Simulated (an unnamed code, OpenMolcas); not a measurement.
# The cost of calculations on SiHICl

SiHICl has 4 atoms, and is taken here as neutral and with spin multiplicity 2. A geometry optimisation at the PBE0/def2-SVP level (67 basis functions) took 22 s in the unnamed code, on 1 thread of an AMD EPYC 7R43 (Zen 3).

Neighbour distances at the start: Si–I 2.42 Å, Si–Cl 2.02 Å, Si–H 1.50 Å. Geometry optimisation, computed with the unnamed code. Settings: def2-SVP (67 functions); unrestricted; core potential. PBE0 took 22 s on 1 thread of an AMD EPYC 7R43 (Zen 3). Result: energy −1047.53621 hartree, dipole 1.02 D.

Another geometry was used too. Neighbour distances: Si–I 2.47 Å, Si–Cl 2.02 Å, Si–H 1.45 Å. Single point, run with OpenMolcas 26.06. Settings: ANO-R0 (46 functions); unrestricted; sfX2C; HF. Result: energy −7863.58695 hartree, dipole 0.72 D.

The PBE0/def2-SVP run was launched with `dft run input.yaml --threads 1 --pin off --max-ram 2048MiB --backend cpu --events-out ev --progress --plain --runs-dir out`.

Times are wall-clock times, each measured once on a host shared with other jobs, which makes it rough. The times of the unnamed code are those of a development build of December 2026. Unless noted, its times include a search for a lower state from other starts. Results belong to these settings; their convergence is not shown here.
